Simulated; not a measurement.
# SiH2F: results and run times by method

SiH2F has 4 atoms, and is taken here with a charge of −1 and with spin multiplicity 1. A run at the CCSD(T)/def2-TZVPPD level (122 basis functions) took 4.9 s, on 2 threads of an Intel Xeon Platinum 8488C (Sapphire Rapids). Every run below took under ten seconds.

Neighbour distances: Si–F 1.64 Å, Si–H 1.55 Å. No bond of normal length joins SiHF and H, which come within 20.72 Å. Single points, run with an electronic-structure code. Settings: def2-TZVPPD (122 functions). Each run used 2 threads of an Intel Xeon Platinum 8488C (Sapphire Rapids).

| Method | Energy (hartree) | Correlation energy (hartree) | HOMO–LUMO gap (eV) | Wall time | Notes |
| --- | --- | --- | --- | --- | --- |
| PBE-D4 | −390.29784 | – | – | 0.65 s |  |
| r²SCAN-D4 | −390.46460 | – | – | 1.1 s |  |
| B3LYP-D4 | −390.56150 | – | – | 0.80 s |  |
| PBE0-D4 | −390.29892 | – | 0.16 | 0.75 s |  |
| ωB97M-V | −390.44473 | – | – | 2.3 s |  |
| CCSD(T) | −389.89519 | −0.42015 | – | 4.9 s | 6 frozen orbitals |

With matching settings and hardware, ωB97M-V took about 2.0 times as long as r²SCAN-D4, and CCSD(T) about 4.2 times. No ratio to r²SCAN-D4 is drawn for B3LYP-D4 or PBE0-D4, because of a very short run.

The CCSD(T) run was launched with `dft run in.yaml --threads 2 --pin off --events-out ev --progress --plain --max-ram 4352MiB`.

Times are wall-clock times, each measured once on a host shared with other jobs, which makes it rough. The program was a development build of December 2026, and later builds may differ in speed. Unless noted, its times include a search for a lower state from other starts. The results hold for the settings shown, and need not be converged.
